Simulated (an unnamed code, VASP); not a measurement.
TiGeSe3 at 2 levels of theory: results, times and hardware

The system is a crystal of composition TiGeSe3. A relaxation of cell and atoms at the r²SCAN+rVV10 level (10 atoms, 6×6×6 k mesh) took 2.9 h in VASP, with 1 MPI rank on an Intel Xeon.

Starting cell: 10 atoms, space group P6_3/mmc, edges of 7.497, 7.497 and 4.403 Å, angles of 90°, 90° and 120°, 21.43 Å³ per atom. Relaxation of cell and atoms, run with VASP 6.6.1. Settings: plane waves to 550 eV with PAW (Ge_d, Se, Ti_sv); a 6×6×6 k mesh; no spin polarisation. r²SCAN+rVV10 took 2.9 h with 1 MPI rank on an Intel Xeon. Result: relaxed volume 22.31 Å³/atom, no gap.

The time of r²SCAN+rVV10 includes a first relaxation with PBE, which took 43 min.

Starting cell: 10 atoms, space group P6_3/mmc, edges of 6.860, 6.860 and 6.111 Å, angles of 90°, 90° and 120°, 24.91 Å³ per atom. Relaxation of cell and atoms, computed with the unnamed code. Settings: plane waves to 420 eV with PAW; a 6×6×6 k mesh; no spin polarisation; PBEsol. Result: relaxed volume 21.43 Å³/atom, no gap.

Each step of the r²SCAN+rVV10 run was launched with:
    mpirun -np 1 vasp_std > vasp.out

Each time is the wall time of a single run on a shared host, where other jobs can slow it. The unnamed code was a development build of December 2026. The results hold for the settings shown, and need not be converged.
